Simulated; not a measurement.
# ZnGeSiH5F at 2 levels of theory: results, times and hardware

ZnGeSiH5F (SMILES [F][Ge+]([SiH3])[ZnH2-]) has 9 atoms, and is taken here as neutral and with spin multiplicity 1. A run at the r²SCAN-D4/def2-SVP level (120 basis functions) took 3.0 s, on 2 threads of an Intel Xeon Platinum 8259CL (Cascade Lake).

Neighbour distances include: Zn–Ge 2.72 Å, Ge–Si 2.45 Å, Ge–F 1.83 Å, Zn–H 1.49 to 1.53 Å. Single points, run with an electronic-structure code. Each one ran with 2 threads of an Intel Xeon Platinum 8259CL (Cascade Lake).

| Method | Basis | Energy (hartree) | HOMO–LUMO gap (eV) | Wall time | Notes |
| --- | --- | --- | --- | --- | --- |
| r²SCAN-D4 | def2-SVP (120 functions) | −4247.92736 | 2.16 | 3.0 s | no search from other starts |
| HF | STO-3G (55 functions) | −4195.45494 | – | 6.3 s |  |

No ratio is drawn from the two times, since the runs differ in settings.

The r²SCAN-D4/def2-SVP run was launched with `dft run input.yaml --threads 2 --pin off --max-ram 4350MiB --events-out events.jsonl --progress --plain --runs-dir runs`.

Times are wall-clock times, each measured once on a host shared with other jobs, which makes it rough. The program was a development build of December 2026, and later builds may differ in speed. Unless noted, its times include a search for a lower state from other starts. Results belong to these settings; their convergence is not shown here.
